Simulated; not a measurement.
# Timings for CH4BO: PBE, CCSD(T) and more

CH4BO has 7 atoms, and is taken here as neutral and with spin multiplicity 2. A run at the CCSD(T)/def2-TZVPP level (149 basis functions) finished in 50 s, on 2 threads of an Intel Xeon Platinum 8175M (Skylake). Every run below took under a minute.

Neighbour distances: C–O 1.57 Å, B–C 1.47 Å, O–H 0.97 to 0.98 Å, B–H 1.19 to 1.22 Å. Single points, run with an electronic-structure code. Settings: def2-TZVPP (149 functions); unrestricted. Hardware for each run: 2 threads of an Intel Xeon Platinum 8175M (Skylake).
- PBE-D4: 3.1 s; energy −140.26767 hartree
- r²SCAN-D4: 6.0 s; energy −140.36382 hartree
- B3LYP-D4: 4.6 s; energy −140.45852 hartree
- PBE0-D4: 3.6 s; energy −140.27544 hartree
- ωB97M-V: 17 s; energy −140.37929 hartree
- CCSD(T) (3 frozen orbitals): 50 s; energy −140.15195 hartree, correlation energy −0.54073 hartree

No ratio to PBE-D4 is drawn for the higher levels, because of different settings or searches for a lower state.

The CCSD(T) run was launched with `dft run in.yaml --threads 2 --pin off --events-out ev --progress --plain --max-ram 4352MiB`.

Each time is the wall time of a single run on a host shared with other jobs, which makes it rough. The times of the program are those of a development build of December 2026. Unless noted, its times include a search for a lower state from other starts. The results hold for the settings shown, and need not be converged.
